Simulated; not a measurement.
Timings for LiSi128: PBEsol and r²SCAN

The system is a supercell of composition LiSi128 with a charge of +2 per cell. A run at the r²SCAN level (129 atoms, 1×1×1 shifted k mesh) finished in 18 s, on one NVIDIA GB200 GPU and 8 threads of an Arm Neoverse V2. Every run below took under a minute.

Cell: 129 atoms, edges of 15.366 Å, angles of 60°, 19.89 Å³ per atom. Single point with forces, populations and analysis of states, run with an electronic-structure code. Settings: plane waves to 500 eV with PAW; a 1×1×1 shifted k mesh; spin-polarised; symmetry off. r²SCAN took 18 s on one NVIDIA GB200 GPU and 8 threads of an Arm Neoverse V2. Result: gap 0.01 eV, largest force 0.044 eV/Å, net moment 0.27 μB.

Starting cell: 129 atoms, edges of 15.366 Å, angles of 60°, 19.89 Å³ per atom. Its atoms' positions may differ from those above. Relaxation of the atoms, run with an electronic-structure code. Further output: populations. Settings: plane waves to 420 eV with PAW; a 1×1×1 shifted k mesh; spin-polarised; symmetry off. PBEsol took 6.9 s on one NVIDIA GB200 GPU and 8 threads of an Arm Neoverse V2. Result: no gap.

The r²SCAN run was launched with:
    dft run in.yaml --threads 8 --pin off --max-ram 118750MiB --runs-dir r --events-out ev --progress --plain --backend cuda --devices 0, --max-vram 170GiB

Each time is the wall time of a single run on a shared host, where other jobs can slow it. Other jobs may have used the GPU too. The program was a development build of December 2026, and later builds may differ in speed. With spin, its times can include a search for a lower state. Gaps lie between the cell's highest filled and lowest empty level on the k mesh. The 1×1×1 mesh is coarse, and a denser one would cost more. Some runs may not have reached the lowest state. The results hold for the settings shown, and need not be converged.
